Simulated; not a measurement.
# TaN2H3F2 at 11 levels of theory: results, times and hardware

TaN2H3F2 (SMILES [NH]=[Ta]([NH2])([F])[F]) has 8 atoms, and is taken here as neutral and with spin multiplicity 1. A run at the CCSD(T)/def2-TZVPP level (222 basis functions) finished in 3.3 min, on 4 threads of an Arm Neoverse V1. Every run below took under five minutes.

Neighbour distances: Ta–F 1.89 Å, Ta–N 1.76 to 1.96 Å, N–H 1.01 Å. Single points, run with an electronic-structure code. Settings: core potential. Hardware for each run: 4 threads of an Arm Neoverse V1.

| Method | Basis | Energy (hartree) | Correlation energy (hartree) | HOMO–LUMO gap (eV) | Dipole (D) | Wall time | Notes |
| --- | --- | --- | --- | --- | --- | --- | --- |
| LDA | def2-TZVPP (222 functions) | −366.12255 | – | 4.98 | – | 1.5 s |  |
| revPBE-D4 | def2-TZVPP (222 functions) | −368.36825 | – | 5.07 | – | 2.0 s |  |
| B97M-V | def2-TZVPP (222 functions) | −368.30115 | – | 5.53 | – | 8.0 s |  |
| r²SCAN-D4 | def2-TZVPP (222 functions) | −368.28461 | – | 5.52 | 2.40 | 4.4 s | also forces |
| HSE06-D4 | def2-TZVPP (222 functions) | −368.04577 | – | 6.54 | – | 2.7 s |  |
| PBE0-D4 | def2-TZVPP (222 functions) | −368.06043 | – | 7.33 | – | 2.5 s |  |
| ωB97X-V | def2-TZVPP (222 functions) | −368.24979 | – | 11.82 | – | 7.5 s |  |
| B2PLYP | def2-TZVPP (222 functions) | −368.09550 | – | – | – | 4.8 s | 4 frozen orbitals |
| MP2 | def2-QZVPP (399 functions) | −367.75481 | −1.46714 | – | – | 13 s | 4 frozen orbitals |
| RPA@PBE | def2-TZVPP (222 functions) | −368.16228 | −1.97439 | – | – | 6.0 s | 4 frozen orbitals |
| CCSD(T) | def2-TZVPP (222 functions) | −367.64883 | −1.37643 | – | – | 3.3 min | 4 frozen orbitals |

With matching settings and hardware, B2PLYP/def2-TZVPP took about 3.3 times as long as LDA/def2-TZVPP, RPA@PBE/def2-TZVPP about 4.1 times and CCSD(T)/def2-TZVPP about 140 times. No ratio to LDA/def2-TZVPP is drawn for r²SCAN-D4/def2-TZVPP or MP2/def2-QZVPP, since the runs differ in settings.

The CCSD(T)/def2-TZVPP run was launched with `dft run in.yaml --threads 4 --pin off --events-out ev --progress --plain --max-ram 10444MiB`.

Times are wall-clock times, each measured once on a host shared with other jobs, which makes it rough. The program was a development build of December 2026, and later builds may differ in speed. Unless noted, its times include a search for a lower state from other starts. The results hold for the settings shown, and need not be converged.
